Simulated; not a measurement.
# What HF and r²SCAN cost for C5H5Al

C5H5Al (SMILES C#CC1=C[CH]1[AlH2]) has 11 atoms, and is taken here as neutral and with spin multiplicity 1. A run at the r²SCAN-D4/def2-SVP level (113 basis functions) finished in 2.4 s, on 2 threads of an Arm Neoverse V1. Every run below took under ten seconds.

Neighbour distances: Al–C 1.98 Å, C–C 1.21 to 1.56 Å, Al–H 1.55 Å, C–H 1.05 to 1.10 Å. Single points, run with an electronic-structure code. Each run used 2 threads of an Arm Neoverse V1.

| Method | Basis | Energy (hartree) | Wall time | Notes |
| --- | --- | --- | --- | --- |
| r²SCAN-D4 | def2-SVP (113 functions) | −435.41212 | 2.4 s | no search from other starts |
| HF | STO-3G (39 functions) | −428.72321 | 0.18 s |  |

No cost ratio is given, since the runs differ in settings.

The r²SCAN-D4/def2-SVP run was launched with `dft run input.yaml --threads 2 --pin off --max-ram 4350MiB --events-out events.jsonl --progress --plain --runs-dir runs`.

Times are wall-clock times, each measured once on a host shared with other jobs, which makes it rough. The program was a development build of December 2026, and later builds may differ in speed. Unless noted, its times include a search for a lower state from other starts. The results hold for the settings shown, and need not be converged.
